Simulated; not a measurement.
C3H9BS at 8 levels of theory: results, times and hardware

C3H9BS (SMILES CBSCC) has 14 atoms, and is taken here as neutral and with spin multiplicity 1. A run at the CCSD(T)/def2-TZVPP level (292 basis functions) took 5.7 min, on 4 threads of an Arm Neoverse V1.

Neighbour distances include: C–S 1.82 Å, B–S 1.77 Å, C–C 1.51 Å, B–C 1.56 Å. Single points, computed with an electronic-structure code. Each run used 4 threads of an Arm Neoverse V1.

Method     Basis                       Energy (hartree)  Correlation energy (hartree)  HOMO–LUMO gap (eV)  Dipole (D)  Wall time  Notes
PBE-D4     def2-TZVPP (292 functions)  −542.49369        –                             4.72                1.19        3.4 s      also forces
r²SCAN-D4  def2-TZVPP (292 functions)  −542.75525        –                             5.25                1.22        7.0 s      also forces
PBE0-D4    def2-TZVPP (292 functions)  −542.55771        –                             6.78                –           4.2 s
ωB97M-V    def2-TZVPP (292 functions)  −542.76053        –                             10.89               1.18        16 s       also forces
ωB97X-V    def2-TZVPP (292 functions)  −542.77593        –                             11.24               –           11 s
B2PLYP     def2-TZVPP (292 functions)  −542.60154        –                             –                   –           8.0 s      9 frozen orbitals
MP2        def2-QZVPP (568 functions)  −542.03929        −0.86542                      –                   –           37 s       9 frozen orbitals
CCSD(T)    def2-TZVPP (292 functions)  −542.06429        −0.90841                      –                   –           5.7 min    9 frozen orbitals

At the same numerical settings on the same kind of machine, r²SCAN-D4/def2-TZVPP took about 2.1 times as long as PBE-D4/def2-TZVPP, and ωB97M-V/def2-TZVPP about 4.7 times. No ratio to PBE-D4/def2-TZVPP is drawn for the other higher levels, since the runs differ in settings.

The CCSD(T)/def2-TZVPP run was launched with:
    dft run in.yaml --threads 4 --pin off --events-out ev --progress --plain --max-ram 10444MiB

Times are wall-clock times, each measured once on a shared host, where other jobs can slow it. The program was a development build of December 2026, and later builds may differ in speed. Unless noted, its times include a search for a lower state from other starts. The results hold for the settings shown, and need not be converged.
